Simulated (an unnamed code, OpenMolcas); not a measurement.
# H2O3: results and run times by method

H2O3 has 5 atoms, and is taken here with a charge of −1 and with spin multiplicity 2. A run at the RPA@PBE/pcseg-2 level (118 basis functions) needed 8.1 s in the unnamed code, on 1 thread of an Arm Neoverse V1.

Neighbour distances: O–O 1.40 Å, O–H 0.97 Å. Single point, computed with the unnamed code. Settings: pcseg-2 (118 functions); unrestricted. RPA@PBE (3 frozen orbitals) took 8.1 s on 1 thread of an Arm Neoverse V1. Result: energy −226.62964 hartree, correlation energy −1.12702 hartree.

Another geometry was used too. Neighbour distances: O–O 1.39 Å, O–H 0.97 Å. Single point, computed with OpenMolcas 26.06. Settings: 6-31G* (46 functions); unrestricted HF. Result: energy −225.35296 hartree.

The highest filled level lies above zero in at least one run, where the extra charge is then held only by the finite basis.

The RPA@PBE/pcseg-2 run was launched with `dft run input.yaml --threads 1 --pin off --max-ram 3480MiB --events-out events.jsonl --progress --plain --runs-dir runs`.

Times are wall-clock times, each measured once on a shared host, where other jobs can slow it. The times of the unnamed code are those of a development build of December 2026. Unless noted, its times include a search for a lower state from other starts. The results hold for the settings shown, and need not be converged.
